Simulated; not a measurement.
# The cost of calculations on CH3NSi2

CH3NSi2 (SMILES N=[Si]=C=[SiH2]) has 7 atoms, and is taken here as neutral and with spin multiplicity 1. A run at the r²SCAN-D4/def2-SVP level (79 basis functions) needed 1.6 s, on 1 thread of an Intel Xeon at 2.7 GHz.

Neighbour distances: Si–N 1.61 Å, Si–C 1.75 to 1.76 Å, Si–H 1.47 to 1.48 Å, N–H 1.01 Å. Single points, run with an electronic-structure code. Hardware for each run: 1 thread of an Intel Xeon at 2.7 GHz.
- r²SCAN-D4 (def2-SVP, 79 functions; no search from other starts): 1.6 s; energy −673.13628 hartree, HOMO–LUMO gap 2.91 eV
- HF (STO-3G, 31 functions): 0.20 s; energy −663.77073 hartree

No cost ratio is given, since the runs differ in settings.

The r²SCAN-D4/def2-SVP run was launched with `dft run input.yaml --threads 1 --pin off --max-ram 2610MiB --events-out events.jsonl --progress --plain --runs-dir runs`.

Times are wall-clock times, each measured once on a shared host, where other jobs can slow it. The program was a development build of December 2026, and later builds may differ in speed. Unless noted, its times include a search for a lower state from other starts. The results hold for the settings shown, and need not be converged.
